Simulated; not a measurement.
The cost of calculations on C8H18GeO2

C8H18GeO2 has 29 atoms, and is taken here as neutral and with spin multiplicity 1. A run at the RPA@PBE/def2-SVP level (262 basis functions) finished in 17 s, on 4 threads of an Arm Neoverse V2, building on an earlier run. Every run below took under a minute.

Neighbour distances include: Ge–O 1.89 Å, Ge–C 1.97 Å, C–O 1.23 to 1.34 Å, C–C 1.51 to 1.53 Å. Single points, run with an electronic-structure code. Settings: no search from other starts. Each run used 4 threads of an Arm Neoverse V2.

Method     Basis                      Energy (hartree)  Correlation energy (hartree)  HOMO–LUMO gap (eV)  Wall time  Notes
PBE-D4     def2-SVP (262 functions)   −2541.71639       –                             5.22                6.0 s      started from an earlier run
r²SCAN-D4  def2-TZVP (466 functions)  −2543.12019       –                             5.83                22 s       started from an earlier run
HF         6-31G (153 functions)      −2538.04945       –                             15.13               3.0 s
B3LYP-D4   6-31G (153 functions)      −2542.83588       –                             7.40                6.0 s
PBE0-D4    def2-SVP (262 functions)   −2541.82771       –                             8.05                12 s       started from an earlier run
MP2        def2-SVP (262 functions)   −2539.71425       −1.73903                      –                   12 s       19 frozen orbitals; started from an earlier run
RPA@PBE    def2-SVP (262 functions)   −2540.65538       −2.78476                      –                   17 s       19 frozen orbitals; started from an earlier run

On like hardware and at like settings, B3LYP-D4/6-31G took about 2.0 times as long as HF/6-31G. No ratio to HF/6-31G is drawn for PBE0-D4/def2-SVP, MP2/def2-SVP or RPA@PBE/def2-SVP, since the runs differ in settings.

The RPA@PBE/def2-SVP run was launched with:
    dft run in.yaml --threads 4 --pin off --events-out ev --progress --plain --max-ram 6963MiB

Each time is the wall time of a single run on a shared host, where other jobs can slow it. The times of the program are those of a development build of December 2026. The results hold for the settings shown, and need not be converged.
